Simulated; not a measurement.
# How long does MP2 take for W7Co?

W7Co has 8 atoms, and is taken here with a charge of −1 and with spin multiplicity 7, which need not be its ground state. A run at the MP2/def2-SVPD level (279 basis functions) finished in 2.3 min, on 4 threads of an Arm Neoverse V1, building on an earlier run. Every run below took under ten minutes.

Neighbour distances: W–W 2.40 to 3.98 Å, W–Co 2.37 to 2.52 Å. Single points, computed with an electronic-structure code. Settings: unrestricted; no search from other starts; core potential; started from an earlier run. Each one ran with 4 threads of an Arm Neoverse V1.

| Method | Basis | Energy (hartree) | Correlation energy (hartree) | Wall time | Notes |
| --- | --- | --- | --- | --- | --- |
| PBE-D4 | def2-SVPD (279 functions) | −1852.42325 | – | 50 s |  |
| r²SCAN-D4 | def2-TZVPD (349 functions) | −1852.74051 | – | 6.0 min | also forces |
| HF | def2-TZVPD (349 functions) | −1845.68156 | – | 3.6 min |  |
| PBE0-D4 | def2-SVPD (279 functions) | −1851.86838 | – | 5.7 min |  |
| MP2 | def2-SVPD (279 functions) | −1848.29776 | −2.90252 | 2.3 min | 5 frozen orbitals |

No ratio to PBE-D4/def2-SVPD is drawn for r²SCAN-D4/def2-TZVPD, PBE0-D4/def2-SVPD or MP2/def2-SVPD, because of different settings or a start from an earlier run. The highest filled level lies above zero in at least one run, where the extra charge is then held only by the finite basis. ⟨S²⟩ of the unrestricted determinant reaches 20.78, against 12.00 for a pure spin state.

The MP2/def2-SVPD run was launched with `dft run in.yaml --threads 4 --pin off --events-out ev --progress --plain --max-ram 6963MiB`.

Each time is the wall time of a single run on a host shared with other jobs, which makes it rough. The program was a development build of December 2026, and later builds may differ in speed. Results belong to these settings; their convergence is not shown here.
